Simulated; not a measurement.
# The cost of calculations on Si2HOF

Si2HOF (SMILES [O][SiH](F)[Si]) has 5 atoms, and is taken here as neutral and with spin multiplicity 3, which need not be its ground state. A run at the r²SCAN-D4/def2-SVP level (69 basis functions) took 3.3 s, on 1 thread of an Intel Xeon at 2.7 GHz.

Neighbour distances: Si–Si 2.48 Å, Si–F 1.62 Å, Si–O 1.51 Å, Si–H 1.45 Å. Single points, run with an electronic-structure code. Settings: unrestricted. Each run used 1 thread of an Intel Xeon at 2.7 GHz.

| Method | Basis | Energy (hartree) | Wall time | Notes |
| --- | --- | --- | --- | --- |
| r²SCAN-D4 | def2-SVP (69 functions) | −754.14514 | 3.3 s | no search from other starts |
| HF | STO-3G (29 functions) | −743.52660 | 1.8 s |  |

No cost ratio is given, since the runs differ in settings.

The r²SCAN-D4/def2-SVP run was launched with `dft run input.yaml --threads 1 --pin off --max-ram 2610MiB --events-out events.jsonl --progress --plain --runs-dir runs`.

Times are wall-clock times, each measured once on a host shared with other jobs, which makes it rough. The times of the program are those of a development build of December 2026. Unless noted, its times include a search for a lower state from other starts. Results belong to these settings; their convergence is not shown here.
